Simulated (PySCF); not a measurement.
# Timings for C3H8N: ωB97X and PBE0

C3H8N (SMILES [NH3+]C1CC1) has 12 atoms, and is taken here with a charge of +1 and with spin multiplicity 1. An NMR calculation at the PBE0/pcSseg-1 level (108 basis functions) needed 5.5 s in PySCF, on 1 thread of an Arm Neoverse V1. Every run below took under ten seconds.

Neighbour distances: C–N 1.48 Å, C–C 1.49 to 1.50 Å, N–H 1.03 Å, C–H 1.09 to 1.10 Å. NMR calculation, run with PySCF 2.14.0 (with in-house routines). Settings: pcSseg-1 (108 functions); density fitting. PBE0 took 5.5 s on 1 thread of an Arm Neoverse V1. Result: mean C shielding 168.6 ppm, mean H shielding 28.41 ppm, HOMO–LUMO gap 9.19 eV.

The geometry is the same as above. Single point, run with PySCF 2.14.0 (with in-house routines). Settings: def2-TZVP (172 functions); density fitting. ωB97X-D3(BJ) took 5.8 s on 1 thread of an Arm Neoverse V1. Result: energy −173.75728 hartree, HOMO–LUMO gap 13.45 eV.

Times are wall-clock times, each measured once on a shared host, where other jobs can slow it. Results belong to these settings; their convergence is not shown here.
